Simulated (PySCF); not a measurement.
AlHClF2: results and run times by method

AlHClF2 (SMILES [F][AlH-]([F])[Cl]) has 5 atoms, and is taken here with a charge of −1 and with spin multiplicity 1. An NMR calculation at the PBE0/pcSseg-1 level (87 basis functions) needed 2.6 s in PySCF, on 1 thread of an Arm Neoverse V1.

Neighbour distances: Al–Cl 2.21 Å, Al–F 1.72 Å, Al–H 1.60 Å. NMR calculation, computed with PySCF 2.14.0 (with in-house routines). Settings: pcSseg-1 (87 functions); density fitting. PBE0 took 2.6 s on 1 thread of an Arm Neoverse V1. Result: mean H shielding 27.72 ppm, HOMO–LUMO gap 9.78 eV.

The geometry is the same as above. Single point, run with PySCF 2.14.0 (with in-house routines). Settings: ma-def2-TZVP (158 functions); density fitting; continuum solvent, water. ωB97X-D3(BJ) took 2.8 s on 1 thread of an Arm Neoverse V1. Result: energy −903.47218 hartree, HOMO–LUMO gap 11.75 eV.

Each time is the wall time of a single run on a host shared with other jobs, which makes it rough. The results hold for the settings shown, and need not be converged.
